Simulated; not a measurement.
# The cost of calculations on C3H5AlCl2

C3H5AlCl2 (SMILES C[C-]1[CH+][Cl+][AlH-]1[Cl]) has 11 atoms, and is taken here as neutral and with spin multiplicity 1. A run at the r²SCAN-D4/def2-SVP level (121 basis functions) needed 2.8 s, on 2 threads of an Arm Neoverse V1. Every run below took under ten seconds.

Neighbour distances include: Al–Cl 2.03 to 2.33 Å, C–Cl 1.75 Å, Al–C 2.04 Å, C–C 1.33 to 1.50 Å. Single points, run with an electronic-structure code. Each run used 2 threads of an Arm Neoverse V1.

| Method | Basis | Energy (hartree) | HOMO–LUMO gap (eV) | Wall time | Notes |
| --- | --- | --- | --- | --- | --- |
| r²SCAN-D4 | def2-SVP (121 functions) | −1279.59580 | 5.59 | 2.8 s | no search from other starts |
| HF | STO-3G (47 functions) | −1263.37631 | – | 0.26 s |  |

No cost ratio is given, since the runs differ in settings.

The r²SCAN-D4/def2-SVP run was launched with `dft run input.yaml --threads 2 --pin off --max-ram 5220MiB --events-out events.jsonl --progress --plain --runs-dir runs`.

Times are wall-clock times, each measured once on a shared host, where other jobs can slow it. The times of the program are those of a development build of December 2026. Unless noted, its times include a search for a lower state from other starts. Results belong to these settings; their convergence is not shown here.
